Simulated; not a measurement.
# CH4BFO2: results and run times by method

CH4BFO2 (SMILES OB(O)CF) has 9 atoms, and is taken here as neutral and with spin multiplicity 1. A run at the CCSD(T)/def2-TZVPP level (211 basis functions) needed 2.3 min, on 2 threads of an Arm Neoverse V1.

Neighbour distances include: C–F 1.38 Å, B–O 1.36 to 1.37 Å, B–C 1.58 Å, O–H 0.96 Å. Single points, computed with an electronic-structure code. Each run used 2 threads of an Arm Neoverse V1.

| Method | Basis | Energy (hartree) | Correlation energy (hartree) | HOMO–LUMO gap (eV) | Dipole (D) | Wall time | Notes |
| --- | --- | --- | --- | --- | --- | --- | --- |
| LDA | def2-TZVPP (211 functions) | −313.53530 | – | 6.38 | – | 1.4 s |  |
| revPBE-D4 | def2-TZVPP (211 functions) | −315.80376 | – | 6.41 | – | 2.4 s |  |
| B97M-V | def2-TZVPP (211 functions) | −315.82266 | – | 7.21 | – | 12 s |  |
| r²SCAN-D4 | def2-TZVPP (211 functions) | −315.73993 | – | 7.52 | 3.66 | 5.5 s | also forces |
| HSE06-D4 | def2-TZVPP (211 functions) | −315.54487 | – | 8.20 | – | 3.6 s |  |
| PBE0-D4 | def2-TZVPP (211 functions) | −315.55977 | – | 8.98 | – | 3.3 s |  |
| r²SCANh-D4 | def2-TZVPP (211 functions) | −315.72336 | – | 8.41 | – | 5.5 s |  |
| B2PLYP | def2-TZVPP (211 functions) | −315.68654 | – | – | – | 6.0 s | 5 frozen orbitals |
| MP2 | def2-QZVPP (405 functions) | −315.37913 | −1.07254 | – | – | 23 s | 5 frozen orbitals |
| RPA@PBE | def2-TZVPP (211 functions) | −315.77254 | −1.53542 | – | – | 7.0 s | 5 frozen orbitals |
| CCSD(T) | def2-TZVPP (211 functions) | −315.33799 | −1.04604 | – | – | 2.3 min | 5 frozen orbitals |

At the same numerical settings on the same kind of machine, B2PLYP/def2-TZVPP took about 4.1 times as long as LDA/def2-TZVPP, RPA@PBE/def2-TZVPP about 4.8 times and CCSD(T)/def2-TZVPP about 95 times. No ratio to LDA/def2-TZVPP is drawn for r²SCAN-D4/def2-TZVPP or MP2/def2-QZVPP, since the runs differ in settings.

The CCSD(T)/def2-TZVPP run was launched with `dft run in.yaml --threads 2 --pin off --events-out ev --progress --plain --max-ram 4352MiB`.

Times are wall-clock times, each measured once on a host shared with other jobs, which makes it rough. The program was a development build of December 2026, and later builds may differ in speed. Unless noted, its times include a search for a lower state from other starts. The results hold for the settings shown, and need not be converged.
